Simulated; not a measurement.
The cost of calculations on AlBH2S

AlBH2S has 5 atoms, and is taken here as neutral and with spin multiplicity 1. A run at the CCSD(T)/def2-TZVPP level (143 basis functions) took 9.0 s, on 2 threads of an Arm Neoverse V1.

Neighbour distances: Al–S 2.23 Å, B–S 1.78 Å, Al–H 1.57 Å. Single points, computed with an electronic-structure code. Settings: def2-TZVPP (143 functions). Each run used 2 threads of an Arm Neoverse V1.

Method     Energy (hartree)  Correlation energy (hartree)  HOMO–LUMO gap (eV)  Wall time  Notes
PBE-D4     −666.28770        –                             –                   1.3 s
r²SCAN-D4  −666.56389        –                             –                   3.2 s
B3LYP-D4   −666.69138        –                             –                   1.7 s
PBE0-D4    −666.34764        –                             4.46                1.6 s
ωB97M-V    −666.59077        –                             –                   5.5 s
CCSD(T)    −665.66400        −0.38701                      –                   9.0 s      11 frozen orbitals

With matching settings and hardware, r²SCAN-D4 took about 2.4 times as long as PBE-D4, ωB97M-V about 4.2 times and CCSD(T) about 6.9 times.

The CCSD(T) run was launched with:
    dft run in.yaml --threads 2 --pin off --events-out ev --progress --plain --max-ram 4352MiB

Times are wall-clock times, each measured once on a host shared with other jobs, which makes it rough. The program was a development build of December 2026, and later builds may differ in speed. Unless noted, its times include a search for a lower state from other starts. The results hold for the settings shown, and need not be converged.
